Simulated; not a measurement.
What PBE and CCSD(T) cost for COSi

COSi has 3 atoms, and is taken here as neutral and with spin multiplicity 3, which need not be its ground state. A run at the CCSD(T)/def2-QZVPP level (184 basis functions) needed 54 s, on 4 threads of an Intel Xeon Platinum 8259CL (Cascade Lake). Every run below took under a minute.

Neighbour distances: Si–C 1.81 Å, C–O 1.15 Å. Single points, computed with an electronic-structure code. Settings: unrestricted.

Method    Basis                       Energy (hartree)  Correlation energy (hartree)  Dipole (D)  Wall time  Hardware                                              Notes
PBE       cc-pVDZ (46 functions)      −402.48653        –                             –           0.93 s     1 thread, Arm Neoverse V1
r²SCAN    cc-pVDZ (46 functions)      −402.66987        –                             0.07        3.0 s      1 thread, Arm Neoverse V1                             also forces
HF        cc-pVDZ (46 functions)      −401.61500        –                             –           0.42 s     1 thread, Arm Neoverse V1
B3LYP     cc-pVDZ (46 functions)      −402.76863        –                             –           1.3 s      1 thread, Arm Neoverse V1
HSE06     cc-pVDZ (46 functions)      −402.49402        –                             –           1.6 s      1 thread, Arm Neoverse V1
r²SCAN0   cc-pVDZ (46 functions)      −402.64415        –                             –           2.6 s      1 thread, Arm Neoverse V1
B2PLYP    cc-pVDZ (46 functions)      −402.52868        –                             –           1.7 s      1 thread, Arm Neoverse V1                             7 frozen orbitals
MP2       def2-SVP (46 functions)     −401.77167        −0.35297                      –           0.33 s     1 thread, Arm Neoverse V1                             7 frozen orbitals
RPA@PBE   cc-pVDZ (46 functions)      −402.15476        −0.56859                      –           1.7 s      1 thread, Arm Neoverse V1                             7 frozen orbitals
CCSD      cc-pVDZ (46 functions)      −401.98892        −0.37392                      –           2.1 s      1 thread, Arm Neoverse V1                             7 frozen orbitals
CCSD(T)   cc-pVDZ (46 functions)      −402.00454        −0.38954                      –           5.5 s      1 thread, Arm Neoverse V1                             7 frozen orbitals; also forces
CCSD(T)   def2-TZVPP (104 functions)  −402.13448        −0.47552                      –           13 s       1 × NVIDIA H100 + 2 threads, AMD EPYC 7R13 (Zen 3)    7 frozen orbitals
CCSD(T)   def2-QZVPP (184 functions)  −402.17704        −0.50508                      –           54 s       4 threads, Intel Xeon Platinum 8259CL (Cascade Lake)  7 frozen orbitals
CCSDT(Q)  cc-pVDZ (46 functions)      −402.00757        −0.39256                      –           36 s       1 thread, Arm Neoverse V1                             7 frozen orbitals

No ratio to PBE/cc-pVDZ is drawn for the higher levels, because of different hardware or settings or searches for a lower state. CCSDT(Q)/cc-pVDZ lies 3.03 millihartree below CCSD(T)/cc-pVDZ.

The CCSD(T)/def2-QZVPP run was launched with:
    dft run in.yaml --threads 4 --pin off --events-out ev --progress --plain --max-ram 9574MiB

Times are wall-clock times, each measured once on a host shared with other jobs, which makes it rough. Other jobs may have used the GPU too. The program was a development build of December 2026, and later builds may differ in speed. Unless noted, its times include a search for a lower state from other starts. The results hold for the settings shown, and need not be converged.
